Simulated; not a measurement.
# How long does r²SCAN take for LiGeNHOCl?

LiGeNHOCl (SMILES [Li][O][Ge](=[NH])[Cl]) has 6 atoms, and is taken here as neutral and with spin multiplicity 1. A run at the r²SCAN-D4/def2-SVP level (92 basis functions) needed 4.2 s, on 1 thread of an Arm Neoverse V1.

Neighbour distances include: Ge–Cl 2.15 Å, Ge–O 1.66 Å, Ge–N 1.70 Å, Li–O 1.59 Å. Single points, computed with an electronic-structure code. Each one ran with 1 thread of an Arm Neoverse V1.
- r²SCAN-D4 (def2-SVP, 92 functions; no search from other starts): 4.2 s; energy −2674.76334 hartree
- HF (STO-3G, 43 functions): 0.79 s; energy −2641.89091 hartree

No cost ratio is given, since the runs differ in settings.

The r²SCAN-D4/def2-SVP run was launched with `dft run input.yaml --threads 1 --pin off --max-ram 2610MiB --events-out events.jsonl --progress --plain --runs-dir runs`.

Each time is the wall time of a single run on a host shared with other jobs, which makes it rough. The program was a development build of December 2026, and later builds may differ in speed. Unless noted, its times include a search for a lower state from other starts. Results belong to these settings; their convergence is not shown here.
